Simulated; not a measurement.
# What PBE and MP2 cost for As6

As6 has 6 atoms, and is taken here with a charge of +1 and with spin multiplicity 2. A run at the MP2/def2-SVP level (192 basis functions) needed 42 s, on 4 threads of an Arm Neoverse V2, building on an earlier run. Every run below took under a minute.

Neighbour distances: As–As 2.32 to 2.51 Å. Single points, computed with an electronic-structure code. Settings: def2-SVP (192 functions); unrestricted; no search from other starts; started from an earlier run. Hardware for each run: 4 threads of an Arm Neoverse V2.
- BLYP-D4: 6.5 s; energy −13413.81685 hartree
- PBE-D4 (also forces): 8.0 s; energy −13411.50415 hartree
- r²SCAN-D4: 18 s; energy −13413.45097 hartree
- PBE0-D4: 27 s; energy −13411.85453 hartree
- MP2 (54 frozen orbitals): 42 s; energy −13404.70528 hartree, correlation energy −1.34643 hartree

No ratio to PBE-D4 is drawn for r²SCAN-D4, PBE0-D4 or MP2, since the runs differ in settings. ⟨S²⟩ of the unrestricted determinant reaches 1.32, against 0.75 for a pure spin state.

The MP2 run was launched with `dft run in.yaml --threads 4 --pin off --events-out ev --progress --plain --max-ram 4787MiB`.

Times are wall-clock times, each measured once on a host shared with other jobs, which makes it rough. The times of the program are those of a development build of December 2026. The results hold for the settings shown, and need not be converged.
